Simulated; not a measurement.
# How long does r²SCAN take for InSiNH4Cl?

InSiNH4Cl has 8 atoms, and is taken here with a charge of +1 and with spin multiplicity 1. A run at the r²SCAN-D4/def2-SVP level (96 basis functions) finished in 5.7 s, on 1 thread of an AMD EPYC (Zen 3).

Neighbour distances include: In–Cl 2.96 Å, In–Si 3.12 Å, Si–Cl 2.10 Å, Si–H 1.49 Å. No bond of normal length joins InSiHCl and NH3, which come within 2.73 Å. Single points, run with an electronic-structure code. Each one ran with 1 thread of an AMD EPYC (Zen 3).

| Method | Basis | Energy (hartree) | HOMO–LUMO gap (eV) | Wall time | Notes |
| --- | --- | --- | --- | --- | --- |
| r²SCAN-D4 | def2-SVP (96 functions) | −996.48699 | 2.32 | 5.7 s | no search from other starts; core potential |
| HF | STO-3G (54 functions) | −6478.99711 | – | 2.0 s |  |

No cost ratio is given, since the runs differ in settings.

The r²SCAN-D4/def2-SVP run was launched with `dft run input.yaml --threads 1 --pin off --max-ram 2610MiB --events-out events.jsonl --progress --plain --runs-dir runs`.

Each time is the wall time of a single run on a host shared with other jobs, which makes it rough. The program was a development build of December 2026, and later builds may differ in speed. Unless noted, its times include a search for a lower state from other starts. The results hold for the settings shown, and need not be converged.
